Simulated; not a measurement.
# InSi2H4O: results and run times by method

InSi2H4O has 8 atoms, and is taken here with a charge of +1 and with spin multiplicity 1. A run at the r²SCAN-D4/def2-SVP level (96 basis functions) needed 2.4 s, on 1 thread of an Intel Xeon Platinum 8488C (Sapphire Rapids).

Neighbour distances: In–O 2.21 Å, Si–Si 2.40 Å, Si–O 1.57 Å, Si–H 1.47 Å. Single points, run with an electronic-structure code. Each run used 1 thread of an Intel Xeon Platinum 8488C (Sapphire Rapids).
- r²SCAN-D4 (def2-SVP, 96 functions; no search from other starts; core potential): 2.4 s; energy −846.25182 hartree, HOMO–LUMO gap 2.10 eV
- HF (STO-3G, 54 functions): 0.93 s; energy −6330.06022 hartree

No cost ratio is given, since the runs differ in settings.

The r²SCAN-D4/def2-SVP run was launched with `dft run input.yaml --threads 1 --pin off --max-ram 2610MiB --events-out events.jsonl --progress --plain --runs-dir runs`.

Times are wall-clock times, each measured once on a shared host, where other jobs can slow it. The program was a development build of December 2026, and later builds may differ in speed. Unless noted, its times include a search for a lower state from other starts. Results belong to these settings; their convergence is not shown here.
